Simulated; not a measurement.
# What HF and r²SCAN cost for C7H3NS

C7H3NS (SMILES C#CC#Cc1cscn1) has 12 atoms, and is taken here as neutral and with spin multiplicity 1. A run at the r²SCAN-D4/def2-SVP level (145 basis functions) needed 1.9 s, on 4 threads of an Arm Neoverse V1. Every run below took under ten seconds.

Neighbour distances: C–S 1.71 to 1.74 Å, C–N 1.27 to 1.37 Å, C–C 1.21 to 1.40 Å, C–H 1.05 to 1.07 Å. Single points, computed with an electronic-structure code. Each one ran with 4 threads of an Arm Neoverse V1.
- r²SCAN-D4 (def2-SVP, 145 functions; no search from other starts): 1.9 s; energy −720.77806 hartree
- HF (STO-3G, 52 functions): 0.22 s; energy −710.30636 hartree

No cost ratio is given, since the runs differ in settings.

The r²SCAN-D4/def2-SVP run was launched with `dft run input.yaml --threads 4 --pin off --max-ram 7830MiB --events-out events.jsonl --progress --plain --runs-dir runs`.

Times are wall-clock times, each measured once on a shared host, where other jobs can slow it. The times of the program are those of a development build of December 2026. Unless noted, its times include a search for a lower state from other starts. Results belong to these settings; their convergence is not shown here.
